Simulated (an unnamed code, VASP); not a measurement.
In3GaP4 at 2 levels of theory: results, times and hardware

The system is a periodic cell of composition In3GaP4. A run at the HSE06 level (64 atoms, 1×1×1 shifted k mesh) finished in 49 s in the unnamed code, on one NVIDIA H100 GPU and 4 threads of an AMD EPYC 7R13 (Zen 3).

Cell: 64 atoms, edges of 11.535 Å, angles of 90°, 23.98 Å³ per atom. Single point with forces, populations and analysis of states, run with the unnamed code. Settings: plane waves to 420 eV with PAW; a 1×1×1 shifted k mesh; no spin polarisation; symmetry off. HSE06 took 49 s on one NVIDIA H100 GPU and 4 threads of an AMD EPYC 7R13 (Zen 3). Result: gap 2.52 eV, largest force 0.088 eV/Å.

The cell is the same as above. Single point with forces, stress and fields on a grid, run with VASP 6.6.1. Settings: plane waves to 520 eV with PAW (Ga_d, In_d, P); a 1×1×1 shifted k mesh; no spin polarisation; symmetry off. PBEsol result: gap 1.58 eV, pressure 0.0 GPa, largest force 0.083 eV/Å.

The HSE06 run was launched with:
    dft run in.yaml --threads 4 --pin off --max-ram 42750MiB --runs-dir r --events-out ev --progress --plain --backend cuda --devices 0, --max-vram 37GiB

Times are wall-clock times, each measured once on a host shared with other jobs, which makes it rough. Other jobs may have used the GPU too. The unnamed code was a development build of December 2026, and later builds may differ in speed. Gaps are read on the k mesh, which can miss the band edges. Results belong to these settings; their convergence is not shown here.
